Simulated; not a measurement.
# Timings for C12H14: PBE, B2PLYP and more

C12H14 has 26 atoms, and is taken here with a charge of +1 and with spin multiplicity 2. A run at the B2PLYP/def2-TZVP level (456 basis functions) needed 68 s, on 4 threads of an Arm Neoverse V2, building on an earlier run.

Neighbour distances: C–C 1.35 to 1.44 Å, C–H 1.09 to 1.10 Å. Single points, run with an electronic-structure code. Settings: def2-TZVP (456 functions); unrestricted; no search from other starts. Each run used 4 threads of an Arm Neoverse V2.
- PBE-D4 (started from an earlier run): 17 s; energy −464.93561 hartree
- PBE0-D4: 63 s; energy −464.97369 hartree
- B2PLYP (12 frozen orbitals; started from an earlier run): 68 s; energy −465.08950 hartree

No ratio to PBE-D4 is drawn for PBE0-D4 or B2PLYP, because of different settings or a start from an earlier run. ⟨S²⟩ of the unrestricted determinant reaches 0.98, against 0.75 for a pure spin state.

The starting geometry is the same as above. Geometry optimisation, run with an electronic-structure code. Settings: def2-SVP (238 functions); unrestricted; no search from other starts. r²SCAN-D4 took 37 s on 4 threads of an Arm Neoverse V2. Result: energy −464.75727 hartree.

The B2PLYP/def2-TZVP run was launched with `dft run in.yaml --threads 4 --pin off --events-out ev --progress --plain --max-ram 6963MiB`.

Each time is the wall time of a single run on a host shared with other jobs, which makes it rough. The program was a development build of December 2026, and later builds may differ in speed. The results hold for the settings shown, and need not be converged.
